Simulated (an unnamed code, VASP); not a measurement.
# ScSi15O32: results and run times by method

The system is a supercell of composition ScSi15O32 with a charge of −1 per cell. A run at the HSE06 level (48 atoms, 1×1×1 k mesh) took 22 s in the unnamed code, on 8 threads of an Intel Xeon 6975P-C (Granite Rapids), building on an earlier run.

Cell: 48 atoms, edges of 10.098 Å, angles of 119.6°, 119.6° and 90.7°, 15.27 Å³ per atom. Single points with forces, computed with the unnamed code. Settings: a 1×1×1 k mesh; no spin polarisation. Each run used 8 threads of an Intel Xeon 6975P-C (Granite Rapids).
- PBE (plane waves to 420 eV with PAW (an earlier set); started from an earlier run): 1.4 s; gap 4.96 eV, largest force 0.022 eV/Å
- r²SCAN (plane waves to 500 eV with PAW (an earlier set)): 6.1 s; gap 5.55 eV, largest force 0.487 eV/Å
- HSE06 (plane waves to 420 eV with PAW (an earlier set); started from an earlier run; also populations and analysis of states): 22 s; gap 6.68 eV, largest force 0.584 eV/Å

No ratio to PBE is drawn for r²SCAN or HSE06, since the runs differ in settings. From PBE to HSE06 the gap goes from 4.96 to 6.68 eV.

The cell is the same as above. Single points with forces and stress, computed with VASP 6.6.1. Settings: a 1×1×1 k mesh; no spin polarisation.
- PBE (plane waves to 520 eV with PAW (O, Sc_sv, Si)): largest force 0.095 eV/Å
- r²SCAN (plane waves to 580 eV with PAW (O, Sc_sv, Si); also fields on a grid): largest force 0.472 eV/Å
- HSE06 (plane waves to 520 eV with PAW (O, Sc_sv, Si); PRECFOCK = Fast): largest force 0.565 eV/Å

The HSE06 (unnamed code) run was launched with `dft run input.yaml --threads 8 --pin off --max-ram 18841MiB --backend cpu --events-out ev --progress --plain --runs-dir out`.

Each time is the wall time of a single run on a shared host, where other jobs can slow it. The times of the unnamed code are those of a development build of December 2026. Gaps lie between the cell's highest filled and lowest empty level on the k mesh. The 1×1×1 mesh is coarse, and a denser one would cost more. Results belong to these settings; their convergence is not shown here.
